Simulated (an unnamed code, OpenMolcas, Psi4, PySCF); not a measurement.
Timings for C2H4O: PBE, CCSD(T) and more

C2H4O has 7 atoms, and is taken here with a charge of −1 and with spin multiplicity 2. A run at the CCSD(T)/def2-SVPD level (95 basis functions) finished in 1.9 min in the unnamed code, on 1 thread of an Arm Neoverse V2. Every run below took under ten minutes.

Neighbour distances: C–O 1.20 Å, C–C 1.49 Å, C–H 1.09 to 1.11 Å. Single points, run with the unnamed code. Settings: def2-SVPD (95 functions); unrestricted. Each run used 1 thread of an Arm Neoverse V2.

Method   Energy (hartree)  Correlation energy (hartree)  Wall time  Notes
BLYP     −153.61794        –                             21 s
PBE      −153.48679        –                             22 s
r²SCAN   −153.57840        –                             45 s
HF       −152.72464        –                             6.9 s
HSE06    −153.48298        –                             37 s
PBE0     −153.49113        –                             23 s
ωB97M-V  −153.59363        –                             2.1 min
B2PLYP   −153.51088        –                             18 s       3 frozen orbitals
MP2      −153.21210        −0.48746                      6.9 s      3 frozen orbitals
RPA@PBE  −153.48465        −0.80168                      35 s       3 frozen orbitals
CCSD(T)  −153.25741        −0.53277                      1.9 min    3 frozen orbitals

No ratio to PBE is drawn for the higher levels, because of different settings or searches for a lower state. The highest filled level lies above zero in at least one run, where the extra charge is then held only by the finite basis. MP2 gives 91 % of the correlation energy of CCSD(T).

The geometry is the same as above. Single points, run with Psi4 1.11. Settings: def2-SVPD (95 functions); unrestricted.

Method      Energy (hartree)  Correlation energy (hartree)  Hardware                                               Notes
SVWN5       −152.39917        –                             1 thread, Intel Xeon Platinum 8259CL (Cascade Lake)    also forces
TPSS        −153.69241        –                             1 thread, Intel Xeon Platinum 8259CL (Cascade Lake)    also forces
HF          −152.72464        –                             1 thread, Intel Xeon Platinum 8175M (Skylake)
ωB97M-V     −153.59363        –                             1 thread, AMD EPYC 7R43 (Zen 3)
DSD-PBEP86  −153.35259        –                             1 thread, Intel Xeon 6975P-C (Granite Rapids)          3 frozen orbitals; density fitting for correlation
MP2         −153.21210        −0.48746                      1 thread, Intel Xeon Platinum 8175M (Skylake)          3 frozen orbitals
MP3         −153.23198        −0.50735                      1 thread, Intel Xeon Platinum 8488C (Sapphire Rapids)  3 frozen orbitals
CCSD        −153.24016        −0.51552                      1 thread, Intel Xeon 6975P-C (Granite Rapids)          3 frozen orbitals

The highest filled level lies above zero in at least one run, where the extra charge is then held only by the finite basis. MP2 gives 95 % of the correlation energy of CCSD.

The geometry is the same as above. Single points, run with PySCF 2.14.0. Settings: def2-SVPD (95 functions); unrestricted.

Method   Energy (hartree)  Correlation energy (hartree)  Hardware                   Notes
BLYP     −153.61794        –                             1 thread, Arm Neoverse V1
r²SCAN   −153.57800        –                             1 thread, Arm Neoverse V1
PBE0     −153.49113        –                             1 thread, Arm Neoverse V1
B2PLYP   −153.51088        –                             1 thread, Arm Neoverse V1  3 frozen orbitals
CCSD(T)  −153.25741        −0.53277                      1 thread, Arm Neoverse V2  3 frozen orbitals

The highest filled level lies above zero in at least one run, where the extra charge is then held only by the finite basis.

The geometry is the same as above. Single points, run with OpenMolcas 26.06. Settings: def2-SVPD (95 functions). Each one ran with 1 thread of an Arm Neoverse V1.

Method   Energy (hartree)  Notes
PBE      −153.48405        unrestricted
r²SCAN   −153.57800        unrestricted
HF       −152.71699        unrestricted
PBE0     −153.49113        unrestricted
CCSD(T)  −153.25092        3 frozen orbitals; restricted open-shell

The highest filled level lies above zero in at least one run, where the extra charge is then held only by the finite basis.

The CCSD(T) (unnamed code) run was launched with:
    dft run input.yaml --threads 1 --pin off --max-ram 3480MiB --events-out events.jsonl --progress --plain --runs-dir runs

Times are wall-clock times, each measured once on a host shared with other jobs, which makes it rough. The unnamed code was a development build of December 2026, and later builds may differ in speed. Unless noted, its times include a search for a lower state from other starts. Results belong to these settings; their convergence is not shown here.
